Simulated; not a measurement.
# How long does PBE0 take for ZrI3F?

ZrI3F has 5 atoms, and is taken here with a charge of −1 and with spin multiplicity 2. A run at the PBE0/def2-TZVPD level (257 basis functions) finished in 23 s, on 2 threads of an Intel Xeon 6975P-C (Granite Rapids).

Neighbour distances: Zr–I 2.69 Å, Zr–F 1.88 Å. Single point, computed with an electronic-structure code. Settings: def2-TZVPD (257 functions); unrestricted; no search from other starts; core potential. PBE0 took 23 s on 2 threads of an Intel Xeon 6975P-C (Granite Rapids). Result: energy −1040.36108 hartree.

Another geometry was used too. Neighbour distances: Zr–I 2.69 Å, Zr–F 1.87 Å. Single point with forces, computed with an electronic-structure code. Settings: STO-3G (113 functions); unrestricted. ωB97X-V took 4.4 min on 4 threads of an Arm Neoverse V2. Result: energy −24160.97021 hartree.

The PBE0/def2-TZVPD run was launched with `dft run input.yaml --threads 2 --pin off --max-ram 5220MiB --events-out events.jsonl --progress --plain --runs-dir runs`.

Each time is the wall time of a single run on a host shared with other jobs, which makes it rough. The times of the program are those of a development build of December 2026. Unless noted, its times include a search for a lower state from other starts. Results belong to these settings; their convergence is not shown here.
